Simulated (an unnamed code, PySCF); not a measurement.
The cost of calculations on C4H5

C4H5 has 9 atoms, and is taken here with a charge of −1 and with spin multiplicity 1. A run at the CCSD(T)/def2-TZVPPD level (233 basis functions) finished in 99 s in the unnamed code, on 2 threads of an Intel Xeon 6975P-C (Granite Rapids). Every run below took under five minutes.

Neighbour distances: C–C 1.24 to 1.53 Å, C–H 1.09 to 1.10 Å. Single points, run with the unnamed code. Settings: def2-TZVPPD (233 functions). Each one ran with 2 threads of an Intel Xeon 6975P-C (Granite Rapids).

Method     Energy (hartree)  Correlation energy (hartree)  HOMO–LUMO gap (eV)  Wall time  Notes
PBE-D4     −155.19548        –                             –                   1.6 s
r²SCAN-D4  −155.30499        –                             –                   2.3 s
B3LYP-D4   −155.42512        –                             –                   1.9 s
PBE0-D4    −155.21037        –                             4.43                2.0 s
ωB97M-V    −155.33041        –                             –                   5.5 s
CCSD(T)    −155.06013        −0.72586                      –                   99 s       4 frozen orbitals

On like hardware and at like settings, r²SCAN-D4 took about 1.5 times as long as PBE-D4, ωB97M-V about 3.6 times and CCSD(T) about 64 times.

Another geometry was used too. Neighbour distances: C–C 1.23 to 1.54 Å, C–H 1.09 to 1.11 Å. NMR calculations, computed with PySCF 2.14.0 (with in-house routines). Settings: density fitting. Each one ran with 1 thread of an Intel Xeon Gold 6455B.

Method  Basis                    Mean C shielding (ppm)  Mean H shielding (ppm)  HOMO–LUMO gap (eV)  Notes
LDA     def2-SVP (81 functions)  118.8                   29.76                   3.36                also field gradients and a triplet excitation
PBE0    pcSseg-1 (93 functions)  111.8                   29.95                   7.64                continuum solvent, acetone

The CCSD(T)/def2-TZVPPD run was launched with:
    dft run in.yaml --threads 2 --pin off --events-out ev --progress --plain --max-ram 4352MiB

Each time is the wall time of a single run on a shared host, where other jobs can slow it. The times of the unnamed code are those of a development build of December 2026. Unless noted, its times include a search for a lower state from other starts. Results belong to these settings; their convergence is not shown here.
